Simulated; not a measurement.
What LDA and CCSD(T) cost for C3H7Al

C3H7Al (SMILES C[CH]1[CH2][AlH]1) has 11 atoms, and is taken here as neutral and with spin multiplicity 1. A run at the CCSD(T)/def2-TZVPP level (233 basis functions) took 7.1 min, on 2 threads of an Arm Neoverse V1. Every run below took under ten minutes.

Neighbour distances: Al–C 1.91 Å, C–C 1.51 to 1.58 Å, Al–H 1.58 Å, C–H 1.09 to 1.10 Å. Single points, computed with an electronic-structure code. Each one ran with 2 threads of an Arm Neoverse V1.

Method        Basis                       Energy (hartree)  Correlation energy (hartree)  HOMO–LUMO gap (eV)  Dipole (D)  Wall time  Notes
LDA           def2-TZVPP (233 functions)  −358.75304        –                             2.45                –           1.9 s
BLYP-D4       def2-TZVPP (233 functions)  −360.88612        –                             2.55                –           3.0 s
B97M-V        def2-TZVPP (233 functions)  −360.88698        –                             2.92                –           15 s
r²SCAN-D4     def2-TZVPP (233 functions)  −360.83534        –                             3.07                0.68        7.0 s      also forces
CAM-B3LYP-D4  def2-TZVPP (233 functions)  −360.87450        –                             6.61                –           4.9 s
HSE06-D4      def2-TZVPP (233 functions)  −360.66587        –                             3.64                –           4.5 s
PBE0-D4       def2-TZVPP (233 functions)  −360.67996        –                             4.41                –           4.2 s
B2PLYP        def2-TZVPP (233 functions)  −360.70313        –                             –                   –           8.0 s      8 frozen orbitals
MP2           def2-QZVPP (451 functions)  −360.21511        −0.63738                      –                   –           33 s       8 frozen orbitals
RPA@PBE       def2-TZVPP (233 functions)  −360.55642        −1.03225                      –                   –           9.5 s      8 frozen orbitals
CCSD(T)       def2-TZVPP (233 functions)  −360.23280        −0.66753                      –                   –           7.1 min    8 frozen orbitals

At the same numerical settings on the same kind of machine, B2PLYP/def2-TZVPP took about 4.3 times as long as LDA/def2-TZVPP, RPA@PBE/def2-TZVPP about 5.1 times and CCSD(T)/def2-TZVPP about 230 times. No ratio to LDA/def2-TZVPP is drawn for r²SCAN-D4/def2-TZVPP or MP2/def2-QZVPP, since the runs differ in settings.

The CCSD(T)/def2-TZVPP run was launched with:
    dft run in.yaml --threads 2 --pin off --events-out ev --progress --plain --max-ram 4352MiB

Each time is the wall time of a single run on a shared host, where other jobs can slow it. The program was a development build of December 2026, and later builds may differ in speed. Unless noted, its times include a search for a lower state from other starts. The results hold for the settings shown, and need not be converged.
